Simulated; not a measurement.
# BSi48C48: results and run times by method

The system is a supercell of composition BSi48C48 with a charge of +4 per cell. A run at the HSE06 level (97 atoms, 1×1×1 shifted k mesh) took 29 s, on one NVIDIA GB200 GPU and 8 threads of an Arm Neoverse V2. Every run below took under a minute.

Cell: 97 atoms, edges of 9.234, 10.663 and 10.076 Å, angles of 90°, 10.23 Å³ per atom. Single point with forces, populations and analysis of states, computed with an electronic-structure code. Settings: plane waves to 420 eV with PAW; a 1×1×1 shifted k mesh; spin-polarised; symmetry off. HSE06 took 29 s on one NVIDIA GB200 GPU and 8 threads of an Arm Neoverse V2. Result: largest force 0.208 eV/Å.

At one k point in this cell, the results of HSE06 may be off.

Starting cell: 97 atoms, edges of 9.234, 10.663 and 10.076 Å, angles of 90°, 10.23 Å³ per atom. Its atoms' positions may differ from those above. Relaxation of the atoms, computed with an electronic-structure code. Further output: populations. Settings: plane waves to 420 eV with PAW; a 1×1×1 shifted k mesh; spin-polarised; symmetry off. PBEsol took 8.6 s on one NVIDIA GB200 GPU and 8 threads of an Arm Neoverse V2. Result: gap 0.06 eV, net moment 0.90 μB.

The HSE06 run was launched with `dft run in.yaml --threads 8 --pin off --max-ram 118750MiB --runs-dir r --events-out ev --progress --plain --backend cuda --devices 0, --max-vram 170GiB`.

Times are wall-clock times, each measured once on a host shared with other jobs, which makes it rough. Other jobs may have used the GPU too. The program was a development build of December 2026, and later builds may differ in speed. With spin, its times can include a search for a lower state. Gaps lie between the cell's highest filled and lowest empty level on the k mesh. Results belong to these settings; their convergence is not shown here.
